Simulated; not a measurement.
# How long does CCSD(T) take for CH3F2GaS?

CH3F2GaS (SMILES FC[S][GaH][F]) has 8 atoms, and is taken here as neutral and with spin multiplicity 1. A run at the CCSD(T)/def2-SVP level (107 basis functions) took 10 s, on 2 threads of an Arm Neoverse V2. Every run below took under a minute.

Neighbour distances include: Ga–S 2.25 Å, Ga–F 1.76 Å, C–S 1.81 Å, C–F 1.42 Å. Single points, run with an electronic-structure code. Each run used 2 threads of an Arm Neoverse V2.
- MP2 (def2-TZVPP, 225 functions; 17 frozen orbitals): 4.8 s; energy −2560.51883 hartree, correlation energy −1.06836 hartree
- CCSD(T) (def2-SVP, 107 functions; 17 frozen orbitals): 10 s; energy −2559.65923 hartree, correlation energy −0.89347 hartree

No ratio is drawn from the two times, since the runs differ in settings.

Another geometry was used too. Neighbour distances include: Ga–S 2.26 Å, Ga–F 1.75 Å, C–S 1.83 Å, C–F 1.39 Å. Single point, computed with an electronic-structure code. Settings: def2-SVP (107 functions); no search from other starts. r²SCAN-D4 took 2.5 s on 2 threads of an Arm Neoverse V1. Result: energy −2561.99993 hartree, HOMO–LUMO gap 4.85 eV.

The CCSD(T)/def2-SVP run was launched with `dft run input.yaml --threads 2 --pin off --max-ram 5220MiB --events-out events.jsonl --progress --plain --runs-dir runs`.

Each time is the wall time of a single run on a host shared with other jobs, which makes it rough. The program was a development build of December 2026, and later builds may differ in speed. Unless noted, its times include a search for a lower state from other starts. The results hold for the settings shown, and need not be converged.
